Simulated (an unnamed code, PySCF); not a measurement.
What LDA and CCSD(T) cost for C2H4ClNO

C2H4ClNO (SMILES NC(=O)CCl) has 9 atoms, and is taken here as neutral and with spin multiplicity 1. A run at the CCSD(T)/def2-TZVPP level (222 basis functions) took 3.4 min in the unnamed code, on 2 threads of an Arm Neoverse V1.

Neighbour distances include: C–Cl 1.78 Å, C–O 1.21 Å, C–N 1.34 Å, C–C 1.52 Å. Single points, run with the unnamed code. Each one ran with 2 threads of an Arm Neoverse V1.

Method     Basis                       Energy (hartree)  Correlation energy (hartree)  HOMO–LUMO gap (eV)  Dipole (D)  Wall time  Notes
LDA        def2-TZVPP (222 functions)  −665.73603        –                             5.33                –           1.7 s
revPBE-D4  def2-TZVPP (222 functions)  −668.79602        –                             5.41                –           3.2 s
B97M-V     def2-TZVPP (222 functions)  −668.76737        –                             6.23                –           15 s
r²SCAN-D4  def2-TZVPP (222 functions)  −668.77757        –                             5.99                2.15        7.5 s      also forces
HSE06-D4   def2-TZVPP (222 functions)  −668.51870        –                             7.30                –           5.5 s
PBE0-D4    def2-TZVPP (222 functions)  −668.53728        –                             8.09                –           4.4 s
ωB97X-V    def2-TZVPP (222 functions)  −668.78375        –                             12.89               –           12 s
B2PLYP     def2-TZVPP (222 functions)  −668.62733        –                             –                   –           9.0 s      9 frozen orbitals
MP2        def2-QZVPP (418 functions)  −668.04615        −1.02888                      –                   –           28 s       9 frozen orbitals
RPA@PBE    def2-TZVPP (222 functions)  −668.44586        −1.50984                      –                   –           9.5 s      9 frozen orbitals
CCSD(T)    def2-TZVPP (222 functions)  −668.02249        −1.02737                      –                   –           3.4 min    9 frozen orbitals

With matching settings and hardware, B2PLYP/def2-TZVPP took about 5.3 times as long as LDA/def2-TZVPP, RPA@PBE/def2-TZVPP about 5.6 times and CCSD(T)/def2-TZVPP about 120 times. No ratio to LDA/def2-TZVPP is drawn for r²SCAN-D4/def2-TZVPP or MP2/def2-QZVPP, since the runs differ in settings.

Neighbour distances include: C–Cl 1.78 Å, C–O 1.21 Å, C–N 1.34 Å, C–C 1.52 Å. Single points with forces, run with PySCF 2.14.0. Each run used 1 thread of an Intel Xeon at 2.5 GHz (Skylake/Cascade Lake).

Method  Basis                      Energy (hartree)  Correlation energy (hartree)  HOMO–LUMO gap (eV)  Dipole (D)  Notes
BP86    6-31G* (82 functions)      −668.82767        –                             5.48                1.90
r²SCAN  cc-pVDZ (94 functions)     −668.69103        –                             6.04                1.99
HF      6-31G* (82 functions)      −666.86953        –                             16.48               2.20
B3LYP   6-31G* (82 functions)      −668.79694        –                             7.66                1.98
MP2     def2-SVPD (142 functions)  −667.40546        −0.79129                      –                   –           9 frozen orbitals

On like hardware and at like settings, B3LYP/6-31G* took about as long as BP86/6-31G*. No ratio to BP86/6-31G* is drawn for r²SCAN/cc-pVDZ or MP2/def2-SVPD, since the runs differ in settings.

The CCSD(T)/def2-TZVPP run was launched with:
    dft run in.yaml --threads 2 --pin off --events-out ev --progress --plain --max-ram 4352MiB

Times are wall-clock times, each measured once on a host shared with other jobs, which makes it rough. The unnamed code was a development build of December 2026, and later builds may differ in speed. Unless noted, its times include a search for a lower state from other starts. Results belong to these settings; their convergence is not shown here.
